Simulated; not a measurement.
# C2HClF2Si: results and run times by method

C2HClF2Si has 7 atoms, and is taken here with a charge of +1 and with spin multiplicity 2. A run at the CCSD(T)/def2-SVP level (97 basis functions) needed 2.9 min, on 1 thread of an Intel Xeon Platinum 8259CL (Cascade Lake). Every run below took under five minutes.

Neighbour distances include: Si–Cl 2.01 Å, Si–F 1.57 Å, Si–C 1.80 Å, C–C 1.20 Å. Single points, run with an electronic-structure code. Settings: unrestricted. Each run used 1 thread of an Intel Xeon Platinum 8259CL (Cascade Lake).

| Method | Basis | Energy (hartree) | Correlation energy (hartree) | Wall time | Notes |
| --- | --- | --- | --- | --- | --- |
| PBE | def2-SVP (97 functions) | −1024.82405 | – | 33 s |  |
| SVWN5 | def2-SVP (97 functions) | −1020.84344 | – | 16 s |  |
| HF | def2-SVP (97 functions) | −1022.91393 | – | 25 s |  |
| B3LYP | 6-31G* (100 functions) | −1025.89290 | – | 45 s |  |
| MP2 | def2-SVP (97 functions) | −1023.69650 | −0.78257 | 35 s | 14 frozen orbitals |
| CCSD(T) | def2-SVP (97 functions) | −1023.75679 | −0.84286 | 2.9 min | 14 frozen orbitals |

No ratio to PBE/def2-SVP is drawn for B3LYP/6-31G*, MP2/def2-SVP or CCSD(T)/def2-SVP, because of different settings or searches for a lower state. MP2/def2-SVP gives 93 % of the correlation energy of CCSD(T)/def2-SVP.

The CCSD(T)/def2-SVP run was launched with `dft run in.yaml --threads 1 --pin off --max-ram 2610MiB --events-out events.jsonl --progress --plain --runs-dir runs`.

Each time is the wall time of a single run on a shared host, where other jobs can slow it. The program was a development build of December 2026, and later builds may differ in speed. Unless noted, its times include a search for a lower state from other starts. The results hold for the settings shown, and need not be converged.
